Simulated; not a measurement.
# The cost of calculations on C2Ga

C2Ga has 3 atoms, and is taken here with a charge of +1 and with spin multiplicity 1. A run at the RPA@PBE/cc-pVDZ level (55 basis functions) took 9.5 s, on 1 thread of an Intel Xeon Platinum 8488C (Sapphire Rapids). Every run below took under a minute.

Neighbour distances: Ga–C 1.97 Å, C–C 1.24 Å. Single points, run with an electronic-structure code. Settings: cc-pVDZ (55 functions); unrestricted. Hardware for each run: 1 thread of an Intel Xeon Platinum 8488C (Sapphire Rapids).

| Method | Energy (hartree) | Correlation energy (hartree) | Wall time | Notes |
| --- | --- | --- | --- | --- |
| PBE | −2000.12857 | – | 7.5 s |  |
| r²SCAN | −2000.45692 | – | 13 s |  |
| HF | −1998.52095 | – | 3.2 s |  |
| B3LYP | −2000.56235 | – | 5.5 s |  |
| PBE0 | −2000.16495 | – | 6.0 s |  |
| ωB97M-V | −2000.38464 | – | 18 s |  |
| PBE-QIDH | −1999.73343 | – | 8.0 s | 16 frozen orbitals |
| MP2 | −1998.71533 | −0.19438 | 6.0 s | 16 frozen orbitals |
| RPA@PBE | −1998.87303 | −0.42388 | 9.5 s | 16 frozen orbitals |

No ratio to PBE is drawn for the higher levels, because of searches for a lower state. ⟨S²⟩ of the unrestricted determinant reaches 1.62, against 0.00 for a pure spin state.

The RPA@PBE run was launched with `dft run in.yaml --threads 1 --pin off --events-out ev --progress --plain --max-ram 2393MiB`.

Each time is the wall time of a single run on a shared host, where other jobs can slow it. The program was a development build of December 2026, and later builds may differ in speed. Unless noted, its times include a search for a lower state from other starts. Results belong to these settings; their convergence is not shown here.
